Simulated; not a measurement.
How long does r²SCAN take for C6H6ClF?

C6H6ClF (SMILES FC1CC2C(Cl)=CC12) has 14 atoms, and is taken here as neutral and with spin multiplicity 1. A run at the r²SCAN-D4/def2-SVP level (146 basis functions) finished in 1.9 s, on 4 threads of an Arm Neoverse V2. Every run below took under ten seconds.

Neighbour distances: C–Cl 1.70 Å, C–F 1.37 Å, C–C 1.33 to 1.55 Å, C–H 1.07 to 1.09 Å. Single points, run with an electronic-structure code. Each one ran with 4 threads of an Arm Neoverse V2.

Method     Basis                     Energy (hartree)  Wall time  Notes
r²SCAN-D4  def2-SVP (146 functions)  −791.60456        1.9 s      no search from other starts
HF         STO-3G (50 functions)     −780.46548        0.18 s

No cost ratio is given, since the runs differ in settings.

The r²SCAN-D4/def2-SVP run was launched with:
    dft run input.yaml --threads 4 --pin off --max-ram 7830MiB --events-out events.jsonl --progress --plain --runs-dir runs

Times are wall-clock times, each measured once on a shared host, where other jobs can slow it. The program was a development build of December 2026, and later builds may differ in speed. Unless noted, its times include a search for a lower state from other starts. Results belong to these settings; their convergence is not shown here.
